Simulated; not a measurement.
# How long does r²SCAN take for PaTe?

The system is a crystal of composition PaTe. A run at the r²SCAN level (2 atoms, 10×10×8 k mesh) took 63 s, on 2 threads of an Arm Neoverse V2. Every run below took under five minutes.

Cell: 2 atoms, space group P-6m2, edges of 3.797, 3.797 and 4.505 Å, angles of 90°, 90° and 120°, 28.13 Å³ per atom. Single points with forces and stress, computed with an electronic-structure code. Settings: a 10×10×8 k mesh. Hardware for each run: 2 threads of an Arm Neoverse V2.

| Method | Basis | Gap (eV) | Pressure (GPa) | Net moment (μB) | Wall time | Notes |
| --- | --- | --- | --- | --- | --- | --- |
| PBE | PAW, 420 eV | none | −0.4 | – | 3.5 s | no spin polarisation |
| r²SCAN | PAW, 500 eV | none | 2.4 | 1.12 | 63 s | spin-polarised; also populations and fields on a grid |

No cost ratio is given, since the runs differ in settings.

The r²SCAN run was launched with `dft run input.yaml --threads 2 --pin off --max-ram 3072MiB --backend cpu --events-out ev --progress --plain --runs-dir out`.

Each time is the wall time of a single run on a host shared with other jobs, which makes it rough. The program was a development build of December 2026, and later builds may differ in speed. With spin, its times can include a search for a lower state. The results hold for the settings shown, and need not be converged.
